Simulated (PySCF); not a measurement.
# Timings for C9H7F: B97-2 and PBE0

C9H7F (SMILES CC#Cc1ccc(F)cc1) has 17 atoms, and is taken here as neutral and with spin multiplicity 1. An NMR calculation at the PBE0/pcSseg-1 level (205 basis functions) finished in 74 s in PySCF, on 1 thread of an Intel Xeon at 2.5 GHz.

Neighbour distances: C–F 1.33 Å, C–C 1.21 to 1.45 Å, C–H 1.09 to 1.10 Å. NMR calculations, run with PySCF 2.14.0 (with in-house routines). Settings: pcSseg-1 (205 functions); density fitting.
- B97-2: 57 s on 1 thread of an Arm Neoverse N1; mean C shielding 75.1 ppm, mean H shielding 26.34 ppm, HOMO–LUMO gap 5.45 eV
- PBE0 (continuum solvent, tetrahydrofuran): 74 s on 1 thread of an Intel Xeon at 2.5 GHz; mean C shielding 73.1 ppm, mean H shielding 25.99 ppm, HOMO–LUMO gap 5.74 eV

No cost ratio is given, since the runs differ in hardware and settings.

Times are wall-clock times, each measured once on a host shared with other jobs, which makes it rough. The results hold for the settings shown, and need not be converged.
